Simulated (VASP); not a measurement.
# Timings for TeSe3: PBE and r²SCAN

The system is a crystal of composition TeSe3. A run at the r²SCAN level (4 atoms, 6×6×12 k mesh) needed 3.5 min in VASP, with 1 MPI rank on an AMD EPYC (Zen 5). Every run below took under five minutes.

Cell: 4 atoms, space group P6/mmm, edges of 6.235, 6.235 and 2.879 Å, angles of 90°, 90° and 120°, 24.23 Å³ per atom. Single points with forces and stress, computed with VASP 6.6.1. Settings: a 6×6×12 k mesh; no spin polarisation.
- PBE (plane waves to 500 eV with PAW (Se, Te)): 54 s with 1 MPI rank on an Intel Xeon (Emerald Rapids); no gap, pressure 0.0 GPa
- r²SCAN (plane waves to 550 eV with PAW (Se, Te)): 3.5 min with 1 MPI rank on an AMD EPYC (Zen 5); no gap, pressure −0.8 GPa

No cost ratio is given, since the runs differ in hardware and settings. The time of r²SCAN includes a first step with PBE, which took 53 s.

Each step of the r²SCAN run was launched with `mpirun -np 1 vasp_std > vasp.out`.

Times are wall-clock times, each measured once on a shared host, where other jobs can slow it. The results hold for the settings shown, and need not be converged.
